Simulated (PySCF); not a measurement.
# Timings for C5H9BO3: ωB97X and PBE0

C5H9BO3 (SMILES CC[BH-]1OC=COC=[O+]1) has 18 atoms, and is taken here as neutral and with spin multiplicity 1. An NMR calculation at the PBE0/pcSseg-1 level (198 basis functions) needed 41 s in PySCF, on 1 thread of an Intel Xeon Platinum 8488C (Sapphire Rapids). Every run below took under a minute.

Neighbour distances include: C–O 1.25 to 1.38 Å, B–O 1.46 to 1.52 Å, C–C 1.35 to 1.52 Å, B–C 1.65 Å. NMR calculations, computed with PySCF 2.14.0 (with in-house routines). Settings: density fitting. Each run used 1 thread of an Intel Xeon Platinum 8488C (Sapphire Rapids).
- PBE0 (pcSseg-1, 198 functions; also field gradients and fields on a grid): 41 s; mean C shielding 94.9 ppm, mean H shielding 28.67 ppm, HOMO–LUMO gap 4.97 eV
- ωB97X (6-31G*, 144 functions): 26 s; mean C shielding 113.2 ppm, mean H shielding 29.49 ppm, HOMO–LUMO gap 9.36 eV

No cost ratio is given, since the runs differ in settings.

Each time is the wall time of a single run on a host shared with other jobs, which makes it rough. Results belong to these settings; their convergence is not shown here.
